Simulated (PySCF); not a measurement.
# Timings for CH4BBr2S: TPSS and PBE0

CH4BBr2S (SMILES CS[BH-](Br)Br) has 9 atoms, and is taken here with a charge of −1 and with spin multiplicity 1. A run at the PBE0-D3(BJ)/ma-def2-TZVP level (239 basis functions) needed 28 s in PySCF, on 1 thread of an Intel Xeon Platinum 8259CL (Cascade Lake). Every run below took under a minute.

Neighbour distances include: B–Br 2.04 to 2.08 Å, C–S 1.81 Å, B–S 1.89 Å, C–H 1.10 Å. Single points, run with PySCF 2.14.0 (with in-house routines). Settings: density fitting. Hardware for each run: 1 thread of an Intel Xeon Platinum 8259CL (Cascade Lake).

| Method | Basis | Energy (hartree) | HOMO–LUMO gap (eV) | Wall time |
| --- | --- | --- | --- | --- |
| TPSS | cc-pVDZ (120 functions) | −5611.84062 | 5.36 | 29 s |
| PBE0-D3(BJ) | ma-def2-TZVP (239 functions) | −5611.27148 | 5.00 | 28 s |

No ratio is drawn from the two times, since the runs differ in settings.

Each time is the wall time of a single run on a shared host, where other jobs can slow it. The results hold for the settings shown, and need not be converged.
